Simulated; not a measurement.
# What PBE and CCSD(T) cost for C4H6Cl4N2Sn

C4H6Cl4N2Sn has 17 atoms, and is taken here as neutral and with spin multiplicity 1. A run at the CCSD(T)/def2-SVP level (212 basis functions) finished in 10 s, on one NVIDIA H100 GPU and 2 threads of an AMD EPYC 7R13 (Zen 3), building on an earlier run.

Neighbour distances include: Sn–Cl 2.39 to 2.40 Å, Sn–N 2.46 to 2.48 Å, C–N 1.17 Å, C–C 1.45 Å. Single points, run with an electronic-structure code. Settings: no search from other starts.

| Method | Basis | Energy (hartree) | Correlation energy (hartree) | HOMO–LUMO gap (eV) | Dipole (D) | Wall time | Hardware | Notes |
| --- | --- | --- | --- | --- | --- | --- | --- | --- |
| BLYP-D4 | def2-TZVP (420 functions) | −2320.84532 | – | 2.96 | – | 7.0 s | 1 × NVIDIA H100 + 2 threads, AMD EPYC 7R13 (Zen 3) | density fitting; core potential; started from an earlier run |
| PBE-D4 | def2-TZVP (420 functions) | −2319.88971 | – | 3.05 | – | 6.5 s | 1 × NVIDIA H100 + 2 threads, AMD EPYC 7R13 (Zen 3) | density fitting; core potential; started from an earlier run |
| r²SCAN-D4 | def2-TZVP (420 functions) | −2320.77120 | – | 3.51 | – | 8.5 s | 1 × NVIDIA H100 + 2 threads, AMD EPYC 7R13 (Zen 3) | density fitting; core potential; started from an earlier run |
| HF | STO-3G (99 functions) | −8042.49359 | – | 14.06 | – | 2.3 s | 2 threads, AMD EPYC 7R13 (Zen 3) |  |
| CAM-B3LYP-D4 | def2-TZVP (420 functions) | −2320.87183 | – | 7.59 | – | 5.5 s | 1 × NVIDIA H100 + 2 threads, AMD EPYC 7R13 (Zen 3) | density fitting; core potential; started from an earlier run |
| PBE0-D4 | def2-TZVP (420 functions) | −2320.05079 | – | 5.26 | 6.53 | 12 s | 1 × NVIDIA H100 + 2 threads, AMD EPYC 7R13 (Zen 3) | density fitting; core potential; started from an earlier run; also forces |
| MP2 | def2-TZVP (420 functions) | −2317.61830 | −2.08678 | – | – | 6.5 s | 1 × NVIDIA H100 + 2 threads, AMD EPYC 7R13 (Zen 3) | 30 frozen orbitals; core potential; started from an earlier run |
| RPA@PBE | def2-TZVP (420 functions) | −2318.66337 | −3.27014 | – | – | 5.5 s | 1 × NVIDIA H100 + 2 threads, AMD EPYC 7R13 (Zen 3) | 30 frozen orbitals; core potential; started from an earlier run |
| CCSD(T) | def2-SVP (212 functions) | −2316.22437 | −1.62944 | – | – | 10 s | 1 × NVIDIA H100 + 2 threads, AMD EPYC 7R13 (Zen 3) | 30 frozen orbitals; core potential; started from an earlier run |

No ratio to PBE-D4/def2-TZVP is drawn for the higher levels, because of different settings or a start from an earlier run.

The CCSD(T)/def2-SVP run was launched with `dft run in.yaml --threads 2 --pin off --events-out ev --progress --plain --max-ram 32768MiB --backend cuda --devices 0, --max-vram 18GiB`.

Each time is the wall time of a single run on a shared host, where other jobs can slow it. Other jobs may have used the GPU too. The program was a development build of December 2026, and later builds may differ in speed. Results belong to these settings; their convergence is not shown here.
